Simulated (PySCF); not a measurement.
# B2SiPH7 at 5 levels of theory: results, times and hardware

B2SiPH7 (SMILES BP(B)[SiH3]) has 11 atoms, and is taken here as neutral and with spin multiplicity 1. A run at the MP2/6-311+G** level (146 basis functions) finished in 1.8 min in PySCF, on 1 thread of an Intel Xeon at 2.7 GHz. Every run below took under five minutes.

Neighbour distances: Si–P 2.22 Å, B–P 1.81 Å, Si–H 1.46 to 1.47 Å, B–H 1.17 Å. Single points with forces, computed with PySCF 2.14.0. Each one ran with 1 thread of an Intel Xeon at 2.7 GHz.

| Method | Basis | Energy (hartree) | Correlation energy (hartree) | HOMO–LUMO gap (eV) | Dipole (D) | Wall time | Notes |
| --- | --- | --- | --- | --- | --- | --- | --- |
| PBE | 6-311+G** (146 functions) | −684.33571 | – | 3.41 | 1.30 | 96 s |  |
| HF | def2-SVP (99 functions) | −682.85598 | – | 10.68 | 0.87 | 13 s |  |
| B3LYP | cc-pVDZ (99 functions) | −684.76776 | – | 4.84 | 1.20 | 57 s |  |
| PBE0 | def2-SVP (99 functions) | −684.15267 | – | 5.22 | 1.16 | 51 s |  |
| MP2 | 6-311+G** (146 functions) | −683.52211 | −0.40665 | – | – | 1.8 min | 12 frozen orbitals |

With matching settings and hardware, MP2/6-311+G** took about 1.2 times as long as PBE/6-311+G**. No ratio to PBE/6-311+G** is drawn for B3LYP/cc-pVDZ or PBE0/def2-SVP, since the runs differ in settings.

The MP2/6-311+G** run was launched with `OMP_NUM_THREADS=1 python run.py`.

Times are wall-clock times, each measured once on a host shared with other jobs, which makes it rough. Results belong to these settings; their convergence is not shown here.
